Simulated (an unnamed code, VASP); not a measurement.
# How long does HSE06 take for Ga7AlO12?

The system is a crystal of composition Ga7AlO12. A run at the HSE06 level (20 atoms, 1×4×2 k mesh) finished in 27 min in VASP, on one NVIDIA H100 GPU and 4 MPI ranks on an AMD EPYC 7R13 (Zen 3).

Cell: 20 atoms, space group Pm, edges of 12.214, 3.037 and 5.788 Å, angles of 90°, 103.9° and 90°, 10.42 Å³ per atom. Single points with forces and stress, computed with VASP 6.6.1. Settings: no spin polarisation.
- PBE (plane waves to 600 eV with PAW (Al, Ga_d, O); 2×6×4 mesh): 13 min with 1 MPI rank on an Intel Xeon; gap 2.48 eV, pressure 6.4 GPa, largest force 0.205 eV/Å
- r²SCAN (plane waves to 660 eV with PAW (Al, Ga_d, O); 2×6×4 mesh): 35 min with 1 MPI rank on an Intel Xeon; gap 3.13 eV, pressure −0.6 GPa, largest force 0.143 eV/Å
- HSE06 (plane waves to 520 eV with PAW (Al, Ga_d, O); 1×4×2 mesh; PRECFOCK = Fast; also fields on a grid): 27 min on one NVIDIA H100 GPU and 4 MPI ranks on an AMD EPYC 7R13 (Zen 3); gap 4.28 eV, pressure −1.3 GPa, largest force 0.201 eV/Å

No ratio to PBE is drawn for r²SCAN or HSE06, since the runs differ in hardware or settings. The times of r²SCAN and HSE06 include a first step with PBE, which took 13 min and 3.6 min. A busy host probably lengthened the run of HSE06.

The cell is the same as above. Single points, run with the unnamed code. Settings: no spin polarisation. Each run used 8 threads of an AMD EPYC 7R13 (Zen 3).
- PBE (plane waves to 420 eV with PAW; 2×6×4 mesh): gap 2.49 eV
- r²SCAN (plane waves to 500 eV with PAW; 2×6×4 mesh): gap 3.15 eV
- HSE06 (plane waves to 420 eV with PAW; 1×4×2 mesh; started from an earlier run): gap 4.29 eV

No ratio to PBE is drawn for r²SCAN or HSE06, since the runs differ in settings.

Each step of the HSE06 (VASP) run was launched with `mpirun -np 4 vasp_std > vasp.out`.

Times are wall-clock times, each measured once on a shared host, where other jobs can slow it. Other jobs may have used the GPU too. The unnamed code was a development build of December 2026. Gaps are read on the k mesh, which can miss the band edges. Results belong to these settings; their convergence is not shown here.
